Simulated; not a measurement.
# ZrNH3 at 10 levels of theory: results, times and hardware

ZrNH3 has 5 atoms, and is taken here as neutral and with spin multiplicity 5, which need not be its ground state. A run at the CCSDT(Q)/def2-SVP level (60 basis functions) needed 36 s, on one NVIDIA H100 GPU and 2 threads of an AMD EPYC 7R13 (Zen 3). Every run below took under five minutes.

Neighbour distances: Zr–N 2.45 Å, N–H 1.02 Å. Single points, computed with an electronic-structure code. Settings: def2-SVP (60 functions); unrestricted; core potential.

| Method | Energy (hartree) | Correlation energy (hartree) | Dipole (D) | Wall time | Hardware | Notes |
| --- | --- | --- | --- | --- | --- | --- |
| PBE | −103.35517 | – | – | 36 s | 1 thread, AMD EPYC 7R13 (Zen 3) |  |
| revPBE | −103.44215 | – | – | 41 s | 1 thread, AMD EPYC 7R13 (Zen 3) |  |
| r²SCAN | −103.41196 | – | 4.63 | 2.3 min | 1 thread, AMD EPYC 7R13 (Zen 3) | also forces |
| HF | −102.59771 | – | – | 8.0 s | 1 thread, AMD EPYC 7R13 (Zen 3) |  |
| B3LYP | −103.43229 | – | – | 28 s | 1 thread, AMD EPYC 7R13 (Zen 3) |  |
| PBE0 | −103.34313 | – | 4.55 | 29 s | 1 thread, AMD EPYC 7R13 (Zen 3) | also forces |
| ωB97M-V | −103.29104 | – | 5.00 | 1.9 min | 1 thread, AMD EPYC 7R13 (Zen 3) | also forces |
| B2PLYP | −103.18649 | – | – | 41 s | 1 thread, AMD EPYC 7R13 (Zen 3) | 5 frozen orbitals |
| RPA@PBE | −102.98305 | −0.40407 | – | 46 s | 1 thread, AMD EPYC 7R13 (Zen 3) | 5 frozen orbitals |
| CCSDT(Q) | −102.84173 | −0.24401 | – | 36 s | 1 × NVIDIA H100 + 2 threads, AMD EPYC 7R13 (Zen 3) | 5 frozen orbitals |

No ratio to PBE is drawn for the higher levels, because of different hardware or settings or searches for a lower state. A busy host probably lengthened the run of CCSDT(Q).

The CCSDT(Q) run was launched with `dft run in.yaml --threads 2 --pin off --events-out ev --progress --plain --max-ram 24576MiB --backend cuda --devices 0, --max-vram 18GiB`.

Each time is the wall time of a single run on a shared host, where other jobs can slow it. Other jobs may have used the GPU too. The program was a development build of December 2026, and later builds may differ in speed. Unless noted, its times include a search for a lower state from other starts. Results belong to these settings; their convergence is not shown here.
